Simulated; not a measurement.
CH3F3SSi: results and run times by method

CH3F3SSi (SMILES CS[Si](F)(F)F) has 9 atoms, and is taken here as neutral and with spin multiplicity 1. A run at the CCSD(T)/def2-TZVPP level (250 basis functions) needed 4.3 min, on 4 threads of an Arm Neoverse V1. Every run below took under five minutes.

Neighbour distances: Si–S 2.08 Å, Si–F 1.57 to 1.58 Å, C–S 1.82 Å, C–H 1.09 Å. Single points, computed with an electronic-structure code. Each run used 4 threads of an Arm Neoverse V1.

Method        Basis                       Energy (hartree)  Correlation energy (hartree)  HOMO–LUMO gap (eV)  Dipole (D)  Wall time  Notes
LDA           def2-TZVPP (250 functions)  −1022.74792       –                             5.28                –           2.3 s
BLYP-D4       def2-TZVPP (250 functions)  −1027.51102       –                             5.33                –           3.1 s
B97M-V        def2-TZVPP (250 functions)  −1027.26397       –                             6.00                –           12 s
r²SCAN-D4     def2-TZVPP (250 functions)  −1027.35151       –                             5.97                2.48        7.0 s      also forces
CAM-B3LYP-D4  def2-TZVPP (250 functions)  −1027.48398       –                             10.02               –           5.5 s
HSE06-D4      def2-TZVPP (250 functions)  −1026.92758       –                             6.84                –           5.5 s
PBE0-D4       def2-TZVPP (250 functions)  −1026.95605       –                             7.62                –           5.0 s
B2PLYP        def2-TZVPP (250 functions)  −1027.10984       –                             –                   –           8.5 s      14 frozen orbitals
MP2           def2-QZVPP (458 functions)  −1026.17663       −1.31638                      –                   –           27 s       14 frozen orbitals
RPA@PBE       def2-TZVPP (250 functions)  −1026.61356       −1.86783                      –                   –           6.0 s      14 frozen orbitals
CCSD(T)       def2-TZVPP (250 functions)  −1026.09898       −1.27622                      –                   –           4.3 min    14 frozen orbitals

On like hardware and at like settings, RPA@PBE/def2-TZVPP took about 0.50 times as long as B97M-V/def2-TZVPP, and CCSD(T)/def2-TZVPP about 22 times. A ratio under one can come from fewer iterations or a quieter host. No ratio to B97M-V/def2-TZVPP is drawn for the other higher levels, because of different settings or possibly different loads on the hosts.

The CCSD(T)/def2-TZVPP run was launched with:
    dft run in.yaml --threads 4 --pin off --events-out ev --progress --plain --max-ram 10444MiB

Times are wall-clock times, each measured once on a host shared with other jobs, which makes it rough. The program was a development build of December 2026, and later builds may differ in speed. Unless noted, its times include a search for a lower state from other starts. Results belong to these settings; their convergence is not shown here.
